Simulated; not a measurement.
The cost of calculations on SnIF2

SnIF2 has 4 atoms, and is taken here with a charge of +1 and with spin multiplicity 1. A run at the B97/def2-TZVP level (162 basis functions) took 2.6 s, on 4 threads of an Intel Xeon Platinum 8488C (Sapphire Rapids). Every run below took under ten seconds.

Neighbour distances: Sn–I 2.70 Å, Sn–F 1.92 Å. Single point with forces, computed with an electronic-structure code. Settings: def2-TZVP (162 functions); core potential. B97 took 2.6 s on 4 threads of an Intel Xeon Platinum 8488C (Sapphire Rapids). Result: energy −711.51947 hartree.

Another geometry was used too. Neighbour distances: Sn–I 2.71 Å, Sn–F 1.87 to 1.91 Å. The geometry need not be a minimum. Single point with forces, run with an electronic-structure code. Settings: def2-mTZVPP (120 functions); core potential. r²SCANh-D3(BJ)-ATM took 2.0 s on 4 threads of an Intel Xeon Platinum 8488C (Sapphire Rapids). Result: energy −711.50822 hartree.

The B97/def2-TZVP run was launched with:
    dft run in.yaml --threads 4 --pin off --events-out ev --progress --plain --max-ram 10444MiB

Times are wall-clock times, each measured once on a host shared with other jobs, which makes it rough. The program was a development build of December 2026, and later builds may differ in speed. Unless noted, its times include a search for a lower state from other starts. Results belong to these settings; their convergence is not shown here.
